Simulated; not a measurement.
# Hf6WO16: results and run times by method

The system is a supercell of composition Hf6WO16 with a charge of −1 per cell. A run at the HSE06 level (23 atoms, 1×1×1 shifted k mesh) took 55 s, on one NVIDIA H100 GPU and 2 threads of an AMD EPYC 7R13 (Zen 3), building on an earlier run. Every run below took under a minute.

Cell: 23 atoms, edges of 7.192, 7.352 and 7.330 Å, angles of 58.7°, 60.8° and 60.5°, 11.91 Å³ per atom. Single points with forces, computed with an electronic-structure code. Settings: a 1×1×1 shifted k mesh; spin-polarised; total moment held. Each one ran with one NVIDIA H100 GPU and 2 threads of an AMD EPYC 7R13 (Zen 3).

| Method | Basis | Gap (eV) | Largest force (eV/Å) | Net moment (μB) | Wall time | Notes |
| --- | --- | --- | --- | --- | --- | --- |
| PBE | PAW (an earlier set), 550 eV | 0.32 | 0.030 | 1.00 | 5.6 s |  |
| r²SCAN | PAW (an earlier set), 500 eV | 0.59 | 0.586 | 1.00 | 17 s |  |
| HSE06 | PAW (an earlier set), 420 eV | 1.66 | 1.383 | 1.00 | 55 s | started from an earlier run; also populations, field gradients and analysis of states |

No ratio to PBE is drawn for r²SCAN or HSE06, since the runs differ in settings. At one k point in this cell, the results of HSE06 may be off.

Each time is the wall time of a single run on a shared host, where other jobs can slow it. Other jobs may have used the GPU too. The times of the program are those of a development build of December 2026. With spin, its times can include a search for a lower state. Gaps lie between the cell's highest filled and lowest empty level on the k mesh. The 1×1×1 mesh is coarse, and a denser one would cost more. The results hold for the settings shown, and need not be converged.
